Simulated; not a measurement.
# How long does HSE06 take for Si12NHO23?

The system is a supercell of composition Si12NHO23 with a charge of +1 per cell. A run at the HSE06 level (37 atoms, 1×1×1 shifted k mesh) needed 63 s, on 8 threads of an Arm Neoverse V2, building on an earlier run. Every run below took under five minutes.

Cell: 37 atoms, edges of 7.454, 7.454 and 10.042 Å, angles of 70.3°, 70.3° and 71.4°, 13.00 Å³ per atom. Single points with forces, computed with an electronic-structure code. Settings: a 1×1×1 shifted k mesh; spin-polarised; total moment held. Hardware for each run: 8 threads of an Arm Neoverse V2.

| Method | Basis | Gap (eV) | Largest force (eV/Å) | Net moment (μB) | Wall time | Notes |
| --- | --- | --- | --- | --- | --- | --- |
| LDA | PAW (an earlier set), 420 eV | 0.33 | 0.583 | 1.00 | 7.2 s |  |
| PBE | PAW (an earlier set), 550 eV | 0.43 | 0.016 | 1.00 | 9.9 s |  |
| r²SCAN | PAW (an earlier set), 500 eV | 1.00 | 0.786 | 1.00 | 14 s |  |
| HSE06 | PAW (an earlier set), 420 eV | 2.19 | 1.245 | 1.00 | 63 s | started from an earlier run; also populations, field gradients and analysis of states |

No ratio to PBE is drawn for r²SCAN or HSE06, since the runs differ in settings. The gap is 1.86 eV wider with HSE06 than with LDA.

The HSE06 run was launched with `dft run input.yaml --threads 8 --pin off --max-ram 19783MiB --backend cpu --events-out ev --progress --plain --runs-dir out`.

Each time is the wall time of a single run on a shared host, where other jobs can slow it. The times of the program are those of a development build of December 2026. With spin, its times can include a search for a lower state. Gaps lie between the cell's highest filled and lowest empty level on the k mesh. The 1×1×1 mesh is coarse, and a denser one would cost more. The results hold for the settings shown, and need not be converged.
